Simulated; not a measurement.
# What PBE and CCSD(T) cost for B5P4

B5P4 has 9 atoms, and is taken here with a charge of +1 and with spin multiplicity 1. A run at the CCSD(T)/def2-SVP level (142 basis functions) took 19 s, on 4 threads of an Arm Neoverse V1, building on an earlier run.

Neighbour distances: P–P 2.21 to 2.22 Å, B–P 1.79 to 2.15 Å, B–B 1.59 to 2.04 Å. Single points, run with an electronic-structure code. Settings: no search from other starts; started from an earlier run. Each one ran with 4 threads of an Arm Neoverse V1.

| Method | Basis | Energy (hartree) | Correlation energy (hartree) | HOMO–LUMO gap (eV) | Wall time | Notes |
| --- | --- | --- | --- | --- | --- | --- |
| PBE-D4 | def2-TZVP (303 functions) | −1488.63943 | – | 1.85 | 6.0 s | also forces |
| r²SCAN-D4 | def2-TZVP (303 functions) | −1489.24722 | – | 2.06 | 15 s |  |
| HF | def2-TZVP (303 functions) | −1486.07465 | – | 8.49 | 10 s |  |
| BHLYP-D4 | def2-TZVP (303 functions) | −1489.33466 | – | 5.11 | 14 s |  |
| PBE0-D4 | def2-TZVP (303 functions) | −1488.75314 | – | 3.45 | 12 s |  |
| ωB97M-V | def2-TZVP (303 functions) | −1489.29494 | – | 7.16 | 30 s |  |
| MP2 | def2-TZVP (303 functions) | −1487.12244 | −1.04777 | – | 13 s | 25 frozen orbitals |
| CCSD(T) | def2-SVP (142 functions) | −1486.43072 | −0.96664 | – | 19 s | 25 frozen orbitals |

No ratio to PBE-D4/def2-TZVP is drawn for the higher levels, since the runs differ in settings.

The CCSD(T)/def2-SVP run was launched with `dft run in.yaml --threads 4 --pin off --events-out ev --progress --plain --max-ram 4787MiB`.

Each time is the wall time of a single run on a shared host, where other jobs can slow it. The times of the program are those of a development build of December 2026. The results hold for the settings shown, and need not be converged.
